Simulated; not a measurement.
# What PBE and RPA@PBE cost for Cd3Te4

Cd3Te4 has 7 atoms, and is taken here as neutral and with spin multiplicity 1. A run at the RPA@PBE/def2-TZVP level (320 basis functions) finished in 30 s, on 4 threads of an AMD EPYC 7B13 (Zen 3), building on an earlier run.

Neighbour distances: Te–Te 2.77 to 2.79 Å, Cd–Te 2.67 to 2.73 Å, Cd–Cd 3.10 to 3.31 Å. Single points, run with an electronic-structure code. Settings: def2-TZVP (320 functions); no search from other starts; core potential; started from an earlier run. Hardware for each run: 4 threads of an AMD EPYC 7B13 (Zen 3).

| Method | Energy (hartree) | Correlation energy (hartree) | HOMO–LUMO gap (eV) | Dipole (D) | Wall time | Notes |
| --- | --- | --- | --- | --- | --- | --- |
| BLYP-D4 | −1575.37620 | – | 1.75 | – | 7.0 s |  |
| PBE-D4 | −1575.67552 | – | 1.79 | 0.98 | 7.5 s | also forces |
| r²SCAN-D4 | −1576.25533 | – | 2.05 | – | 13 s |  |
| HF | −1568.83805 | – | 7.35 | – | 21 s |  |
| PBE0-D4 | −1575.70387 | – | 3.26 | – | 18 s |  |
| MP2 | −1572.19466 | −3.35656 | – | – | 24 s | 16 frozen orbitals |
| RPA@PBE | −1572.95362 | −4.24108 | – | – | 30 s | 16 frozen orbitals |

No ratio to PBE-D4 is drawn for the higher levels, since the runs differ in settings.

The RPA@PBE run was launched with `dft run in.yaml --threads 4 --pin off --events-out ev --progress --plain --max-ram 6963MiB`.

Times are wall-clock times, each measured once on a shared host, where other jobs can slow it. The times of the program are those of a development build of December 2026. Results belong to these settings; their convergence is not shown here.
